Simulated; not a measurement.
# The cost of calculations on CH2NaSi

CH2NaSi has 5 atoms, and is taken here as neutral and with spin multiplicity 2. A run at the CCSD(T)/def2-TZVPP level (133 basis functions) took 43 s, on 2 threads of an Intel Xeon Platinum 8259CL (Cascade Lake).

Neighbour distances: Na–Si 2.76 Å, Si–C 1.77 Å, Na–C 2.50 Å, C–H 1.09 to 1.10 Å. Single points, computed with an electronic-structure code. Settings: def2-TZVPP (133 functions); unrestricted. Each run used 2 threads of an Intel Xeon Platinum 8259CL (Cascade Lake).
- PBE-D4: 3.4 s; energy −490.73040 hartree
- r²SCAN-D4: 7.0 s; energy −490.96250 hartree
- B3LYP-D4: 5.5 s; energy −491.08473 hartree
- PBE0-D4: 5.5 s; energy −490.77208 hartree
- ωB97M-V: 15 s; energy −490.98410 hartree
- CCSD(T) (7 frozen orbitals): 43 s; energy −490.25419 hartree, correlation energy −0.48495 hartree

No ratio to PBE-D4 is drawn for the higher levels, because of different settings or searches for a lower state. ⟨S²⟩ of the unrestricted determinant reaches 0.97, against 0.75 for a pure spin state.

The CCSD(T) run was launched with `dft run in.yaml --threads 2 --pin off --events-out ev --progress --plain --max-ram 4352MiB`.

Each time is the wall time of a single run on a host shared with other jobs, which makes it rough. The program was a development build of December 2026, and later builds may differ in speed. Unless noted, its times include a search for a lower state from other starts. Results belong to these settings; their convergence is not shown here.
